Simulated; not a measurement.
Timings for Zr3Si2: PBE, r²SCAN and more

The system is a crystal of composition Zr3Si2. A relaxation of cell and atoms at the r²SCAN level (10 atoms, 6×6×10 k mesh) finished in 5.2 min, on 2 threads of an Intel Xeon at 2.5 GHz (Skylake/Cascade Lake). Every run below took under ten minutes.

Starting cell: 10 atoms, space group P4/mbm, edges of 7.103, 7.103 and 3.714 Å, angles of 90°, 18.74 Å³ per atom. Relaxations of cell and atoms, run with an electronic-structure code. Settings: a 6×6×10 k mesh; no spin polarisation. Hardware for each run: 2 threads of an Intel Xeon at 2.5 GHz (Skylake/Cascade Lake).

Method  Basis        Relaxed volume (Å³/atom)  Gap (eV)  Wall time
LDA     PAW, 420 eV  17.82                     none      4.1 min
PBE     PAW, 420 eV  18.74                     none      3.6 min
r²SCAN  PAW, 500 eV  18.72                     none      5.2 min

No ratio to PBE is drawn for r²SCAN, since the runs differ in settings.

The r²SCAN run was launched with:
    dft run input.yaml --threads 2 --pin off --max-ram 5120MiB --backend cpu --events-out ev --progress --plain --runs-dir out

Times are wall-clock times, each measured once on a shared host, where other jobs can slow it. The times of the program are those of a development build of December 2026. Results belong to these settings; their convergence is not shown here.
